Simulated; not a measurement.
# RbTe: results and run times by method

The system is a crystal of composition RbTe. A relaxation of cell and atoms at the r²SCAN+rVV10 level (8 atoms, 4×4×4 k mesh) finished in 61 s, on 4 threads of an Arm Neoverse V1.

Starting cell: 8 atoms, space group P2_13, edges of 6.794 Å, angles of 90°, 39.20 Å³ per atom. Relaxation of cell and atoms, run with an electronic-structure code. Settings: plane waves to 500 eV with PAW; a 4×4×4 k mesh; no spin polarisation. r²SCAN+rVV10 took 61 s on 4 threads of an Arm Neoverse V1. Result: relaxed volume 40.45 Å³/atom, no gap.

Starting cell: 8 atoms, space group P1, edges of 6.610, 6.778 and 6.895 Å, angles of 89.6°, 91.2° and 90°, 38.60 Å³ per atom. Relaxation of cell and atoms, run with an electronic-structure code. Settings: plane waves to 420 eV with PAW; a 4×4×4 k mesh; no spin polarisation. PBEsol took 5.9 min on 4 threads of an Arm Neoverse V1. Result: relaxed volume 38.49 Å³/atom, gap 0.55 eV.

The r²SCAN+rVV10 run was launched with `dft run input.yaml --threads 4 --pin off --max-ram 4608MiB --backend cpu --events-out ev --progress --plain --runs-dir out`.

Each time is the wall time of a single run on a shared host, where other jobs can slow it. The times of the program are those of a development build of December 2026. Gaps are read on the k mesh, which can miss the band edges. The results hold for the settings shown, and need not be converged.
